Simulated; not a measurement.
# PbTe2 at 3 levels of theory: results, times and hardware

PbTe2 has 3 atoms, and is taken here with a charge of −1 and with spin multiplicity 2. A run at the PBE0-D4/def2-TZVPD level (174 basis functions) took 4.8 s, on 4 threads of an Arm Neoverse V1, building on an earlier run. Every run below took under ten seconds.

Neighbour distances: Pb–Te 2.84 Å, Te–Te 2.84 Å. Single points, run with an electronic-structure code. Settings: def2-TZVPD (174 functions); unrestricted; no search from other starts; core potential; started from an earlier run. Each one ran with 4 threads of an Arm Neoverse V1.
- PBE-D4: 3.4 s; energy −729.11180 hartree
- r²SCAN-D4: 7.0 s; energy −729.38749 hartree
- PBE0-D4: 4.8 s; energy −729.11362 hartree

No ratio to PBE-D4 is drawn for r²SCAN-D4 or PBE0-D4, because of a start from an earlier run. The highest filled level lies above zero in at least one run, where the extra charge is then held only by the finite basis.

The PBE0-D4 run was launched with `dft run in.yaml --threads 4 --pin off --events-out ev --progress --plain --max-ram 3916MiB`.

Each time is the wall time of a single run on a shared host, where other jobs can slow it. The program was a development build of December 2026, and later builds may differ in speed. Results belong to these settings; their convergence is not shown here.
